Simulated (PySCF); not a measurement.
How long does PBE0 take for C2H9As2B?

C2H9As2B has 14 atoms, and is taken here as neutral and with spin multiplicity 1. An NMR calculation at the PBE0/pcSseg-1 level (178 basis functions) finished in 24 s in PySCF, on 1 thread of an Arm Neoverse V2. Every run below took under five minutes.

Neighbour distances include: C–As 1.98 to 2.01 Å, B–As 2.46 Å, C–C 1.52 Å, B–C 1.55 Å. NMR calculations, computed with PySCF 2.14.0 (with in-house routines). Settings: density fitting. Hardware for each run: 1 thread of an Arm Neoverse V2.

Method     Basis                     Mean C shielding (ppm)  Mean H shielding (ppm)  HOMO–LUMO gap (eV)  Wall time  Notes
CAM-B3LYP  pcSseg-2 (360 functions)  147.9                   28.78                   8.78                1.9 min
PBE0       pcSseg-1 (178 functions)  150.4                   28.70                   6.67                24 s       also field gradients

No cost ratio is given, since the runs differ in settings.

Each time is the wall time of a single run on a shared host, where other jobs can slow it. Results belong to these settings; their convergence is not shown here.
